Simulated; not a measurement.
ZnAlSiH3O: results and run times by method

ZnAlSiH3O has 7 atoms, and is taken here as neutral and with spin multiplicity 1. A run at the CCSD(T)/def2-SVP level (96 basis functions) needed 8.1 s, on 1 thread of an Intel Xeon 6975P-C (Granite Rapids). Every run below took under ten seconds.

Neighbour distances: Zn–Al 2.91 Å, Si–O 1.65 Å, Al–O 1.72 Å, Si–H 1.49 to 1.50 Å. Single points, computed with an electronic-structure code. Each one ran with 1 thread of an Intel Xeon 6975P-C (Granite Rapids).

Method   Basis                       Energy (hartree)  Correlation energy (hartree)  HOMO–LUMO gap (eV)  Dipole (D)  Wall time  Notes
PBE0     def2-TZVPD (204 functions)  −2387.90405       –                             4.16                0.96        8.7 s      also forces
MP2      def2-TZVPP (221 functions)  −2386.65080       −1.24803                      –                   –           6.9 s      16 frozen orbitals
CCSD(T)  def2-SVP (96 functions)     −2385.59365       −0.72483                      –                   –           8.1 s      16 frozen orbitals

No ratio to PBE0/def2-TZVPD is drawn for MP2/def2-TZVPP or CCSD(T)/def2-SVP, since the runs differ in settings.

Another geometry was used too. Neighbour distances: Zn–Al 2.66 Å, Si–O 1.63 Å, Al–O 1.70 Å, Si–H 1.46 to 1.47 Å. Single point, computed with an electronic-structure code. Settings: def2-SVP (96 functions); no search from other starts. r²SCAN-D4 took 1.9 s on 1 thread of an Intel Xeon 6975P-C (Granite Rapids). Result: energy −2387.80641 hartree, HOMO–LUMO gap 2.93 eV.

The CCSD(T)/def2-SVP run was launched with:
    dft run input.yaml --threads 1 --pin off --max-ram 2610MiB --events-out events.jsonl --progress --plain --runs-dir runs

Times are wall-clock times, each measured once on a host shared with other jobs, which makes it rough. The program was a development build of December 2026, and later builds may differ in speed. Unless noted, its times include a search for a lower state from other starts. Results belong to these settings; their convergence is not shown here.
